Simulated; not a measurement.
# C2H3BCl2O: results and run times by method

C2H3BCl2O has 9 atoms, and is taken here with a charge of +1 and with spin multiplicity 2. A run at the B3LYP-D3(BJ)-ATM/6-31++G** level (134 basis functions) needed 6.0 s, on 4 threads of an Arm Neoverse V1.

Neighbour distances include: C–Cl 1.68 Å, B–Cl 1.82 Å, C–O 1.27 to 1.52 Å, B–C 1.60 to 1.65 Å. Single point, run with an electronic-structure code. Settings: def2-mTZVP (134 functions); unrestricted; density fitting. B3LYP5 took 6.5 s on 4 threads of an Arm Neoverse V1. Result: energy −1097.97468 hartree.

Another geometry was used too. Neighbour distances include: C–Cl 1.54 Å, B–Cl 1.48 Å, C–O 1.23 to 1.31 Å, B–C 1.46 Å. The geometry need not be a minimum. Single point, computed with an electronic-structure code. Settings: 6-31++G** (134 functions); unrestricted. B3LYP-D3(BJ)-ATM took 6.0 s on 4 threads of an Arm Neoverse V1. Result: energy −1097.90658 hartree.

The B3LYP-D3(BJ)-ATM/6-31++G** run was launched with `dft run in.yaml --threads 4 --pin off --events-out ev --progress --plain --max-ram 10444MiB`.

Each time is the wall time of a single run on a shared host, where other jobs can slow it. The times of the program are those of a development build of December 2026. Unless noted, its times include a search for a lower state from other starts. The results hold for the settings shown, and need not be converged.
